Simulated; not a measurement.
CH4AlClGaN at 8 levels of theory: results, times and hardware

CH4AlClGaN has 9 atoms, and is taken here with a charge of +1 and with spin multiplicity 2. A run at the CCSD(T)/def2-TZVPP level (250 basis functions) took 49 s, on one NVIDIA H100 GPU and 2 threads of an AMD EPYC 7R13 (Zen 3).

Neighbour distances include: Ga–Al 2.35 Å, Ga–N 1.91 Å, Ga–C 1.96 Å, Al–Cl 2.10 Å. Single points, run with an electronic-structure code. Settings: unrestricted.

Method     Basis                       Energy (hartree)  Correlation energy (hartree)  Wall time  Hardware                                            Notes
PBE-D4     def2-TZVPP (250 functions)  −2721.88516       –                             9.5 s      2 threads, AMD EPYC 7R13 (Zen 3)
r²SCAN-D4  def2-TZVPP (250 functions)  −2722.49545       –                             16 s       2 threads, AMD EPYC 7R13 (Zen 3)
B3LYP-D4   def2-TZVPP (250 functions)  −2722.70778       –                             15 s       2 threads, AMD EPYC 7R13 (Zen 3)
PBE0-D4    def2-TZVPP (250 functions)  −2721.98493       –                             16 s       2 threads, AMD EPYC 7R13 (Zen 3)
ωB97M-V    def2-TZVPP (250 functions)  −2722.42132       –                             35 s       2 threads, AMD EPYC 7R13 (Zen 3)
B2PLYP     def2-TZVPP (250 functions)  −2721.92103       –                             29 s       2 threads, AMD EPYC 7R13 (Zen 3)                    21 frozen orbitals
MP2        def2-QZVPP (463 functions)  −2720.39306       −1.13441                      23 s       1 × NVIDIA H100 + 2 threads, AMD EPYC 7R13 (Zen 3)  21 frozen orbitals
CCSD(T)    def2-TZVPP (250 functions)  −2720.10218       −0.90751                      49 s       1 × NVIDIA H100 + 2 threads, AMD EPYC 7R13 (Zen 3)  21 frozen orbitals

No ratio to PBE-D4/def2-TZVPP is drawn for the higher levels, because of different hardware or settings or searches for a lower state.

The CCSD(T)/def2-TZVPP run was launched with:
    dft run in.yaml --threads 2 --pin off --events-out ev --progress --plain --max-ram 22528MiB --backend cuda --devices 0, --max-vram 18GiB

Times are wall-clock times, each measured once on a shared host, where other jobs can slow it. Other jobs may have used the GPU too. The times of the program are those of a development build of December 2026. Unless noted, its times include a search for a lower state from other starts. The results hold for the settings shown, and need not be converged.
